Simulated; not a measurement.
# Ge5Si3O16: results and run times by method

The system is a periodic cell of composition Ge5Si3O16. A run at the HSE06 level (72 atoms, 1×1×1 k mesh) took 18 s, on one NVIDIA GB300 GPU and 8 threads of an Arm Neoverse V2. Every run below took under a minute.

Cell: 72 atoms, space group P1, edges of 8.678, 8.679 and 8.433 Å, angles of 90°, 8.82 Å³ per atom. Single point with forces, populations and analysis of states, computed with an electronic-structure code. Settings: plane waves to 420 eV with PAW; a 1×1×1 k mesh; no spin polarisation. HSE06 took 18 s on one NVIDIA GB300 GPU and 8 threads of an Arm Neoverse V2. Result: gap 4.51 eV, largest force 0.226 eV/Å.

Starting cell: 72 atoms, space group P1, edges of 8.678, 8.678 and 8.418 Å, angles of 90°, 8.81 Å³ per atom. Relaxation of the atoms and part of the cell, run with an electronic-structure code. Further output: populations. Settings: plane waves to 420 eV with PAW; a 1×1×1 shifted k mesh; no spin polarisation; symmetry off. PBEsol took 12 s on one NVIDIA GB300 GPU and 8 threads of an Arm Neoverse V2. Result: relaxed volume 8.82 Å³/atom, gap 3.58 eV.

Each time is the wall time of a single run on a host shared with other jobs, which makes it rough. Other jobs may have used the GPU too. The program was a development build of December 2026, and later builds may differ in speed. Gaps are read on the k mesh, which can miss the band edges. The 1×1×1 mesh is coarse, and a denser one would cost more. Results belong to these settings; their convergence is not shown here.
